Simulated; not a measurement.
# How long does r²SCAN take for NH3SO2?

NH3SO2 (SMILES O.[H]N=[O+][S-]) has 7 atoms, and is taken here as neutral and with spin multiplicity 1. A run at the r²SCAN-D4/def2-SVP level (75 basis functions) needed 0.94 s, on 2 threads of an Arm Neoverse V2.

Neighbour distances: S–O 1.62 Å, N–O 1.26 Å, O–H 0.96 Å, N–H 1.03 Å. No bond of normal length joins NHSO and H2O, which come within 1.94 Å. Single points, computed with an electronic-structure code. Hardware for each run: 2 threads of an Arm Neoverse V2.
- r²SCAN-D4 (def2-SVP, 75 functions; no search from other starts): 0.94 s; energy −604.62397 hartree
- HF (STO-3G, 27 functions): 0.08 s; energy −596.11832 hartree

No cost ratio is given, since the runs differ in settings.

The r²SCAN-D4/def2-SVP run was launched with `dft run input.yaml --threads 2 --pin off --max-ram 4350MiB --events-out events.jsonl --progress --plain --runs-dir runs`.

Each time is the wall time of a single run on a shared host, where other jobs can slow it. The times of the program are those of a development build of December 2026. Unless noted, its times include a search for a lower state from other starts. Results belong to these settings; their convergence is not shown here.
